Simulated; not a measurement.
The cost of calculations on ZnGe32Si32

The system is a supercell of composition ZnGe32Si32 with a charge of +2 per cell. A run at the HSE06 level (65 atoms, 1×1×1 shifted k mesh) finished in 23 s, on one NVIDIA GB200 GPU and 8 threads of an Arm Neoverse V2. Every run below took under a minute.

Cell: 65 atoms, edges of 11.079 Å, angles of 90°, 20.92 Å³ per atom. Single point with forces, populations and analysis of states, computed with an electronic-structure code. Settings: plane waves to 420 eV with PAW; a 1×1×1 shifted k mesh; no spin polarisation; symmetry off. HSE06 took 23 s on one NVIDIA GB200 GPU and 8 threads of an Arm Neoverse V2. Result: gap 1.45 eV, largest force 0.086 eV/Å.

Starting cell: 65 atoms, edges of 11.079 Å, angles of 90°, 20.92 Å³ per atom. Its atoms' positions may differ from those above. Relaxation of the atoms, run with an electronic-structure code. Further output: populations. Settings: plane waves to 420 eV with PAW; a 1×1×1 shifted k mesh; no spin polarisation; symmetry off. PBEsol took 4.4 s on one NVIDIA GB200 GPU and 8 threads of an Arm Neoverse V2. Result: gap 0.47 eV.

The HSE06 run was launched with:
    dft run in.yaml --threads 8 --pin off --max-ram 118750MiB --runs-dir r --events-out ev --progress --plain --backend cuda --devices 0, --max-vram 170GiB

Each time is the wall time of a single run on a host shared with other jobs, which makes it rough. Other jobs may have used the GPU too. The times of the program are those of a development build of December 2026. Gaps lie between the cell's highest filled and lowest empty level on the k mesh. Results belong to these settings; their convergence is not shown here.
